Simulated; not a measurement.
# The cost of calculations on PdSnBr8

The system is a crystal of composition PdSnBr8. A run at the r²SCAN level (10 atoms, 6×6×6 k mesh) needed 8.2 min, on 1 thread of an Intel Xeon at 2.7 GHz. Every run below took under ten minutes.

Cell: 10 atoms, space group Cmmm, edges of 6.634, 6.634 and 7.763 Å, angles of 90°, 90° and 101.3°, 33.50 Å³ per atom. Single points with forces, stress, bands on a path, DOS, Bader charges and populations, computed with an electronic-structure code. Settings: a 6×6×6 k mesh; no spin polarisation. Hardware for each run: 1 thread of an Intel Xeon at 2.7 GHz.

| Method | Basis | Gap (eV) | Pressure (GPa) | Largest force (eV/Å) | Wall time | Notes |
| --- | --- | --- | --- | --- | --- | --- |
| PBE | PAW, 420 eV | none | 0.0 | 0.006 | 6.8 min | also fields on a grid |
| r²SCAN | PAW, 500 eV | 0.06 | −1.3 | 0.311 | 8.2 min |  |

No cost ratio is given, since the runs differ in settings.

The r²SCAN run was launched with `dft run input.yaml --threads 1 --pin off --max-ram 2560MiB --backend cpu --events-out ev --progress --plain --runs-dir out`.

Each time is the wall time of a single run on a shared host, where other jobs can slow it. The program was a development build of December 2026, and later builds may differ in speed. Gaps are read on the k mesh, which can miss the band edges. Results belong to these settings; their convergence is not shown here.
